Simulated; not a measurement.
# How long does r²SCAN take for GeSiNH6F?

GeSiNH6F has 10 atoms, and is taken here as neutral and with spin multiplicity 1. A run at the r²SCAN-D4/def2-SVP level (108 basis functions) finished in 2.0 s, on 2 threads of an Arm Neoverse V2.

Neighbour distances include: Ge–F 1.86 Å, Ge–N 2.38 Å, Si–N 1.76 Å, Ge–H 1.69 Å. Single points, computed with an electronic-structure code. Hardware for each run: 2 threads of an Arm Neoverse V2.

| Method | Basis | Energy (hartree) | HOMO–LUMO gap (eV) | Wall time | Notes |
| --- | --- | --- | --- | --- | --- |
| r²SCAN-D4 | def2-SVP (108 functions) | −2524.14793 | 3.98 | 2.0 s | no search from other starts |
| HF | STO-3G (43 functions) | −2492.58879 | – | 0.22 s |  |

No cost ratio is given, since the runs differ in settings.

The r²SCAN-D4/def2-SVP run was launched with `dft run input.yaml --threads 2 --pin off --max-ram 4350MiB --events-out events.jsonl --progress --plain --runs-dir runs`.

Each time is the wall time of a single run on a host shared with other jobs, which makes it rough. The times of the program are those of a development build of December 2026. Unless noted, its times include a search for a lower state from other starts. The results hold for the settings shown, and need not be converged.
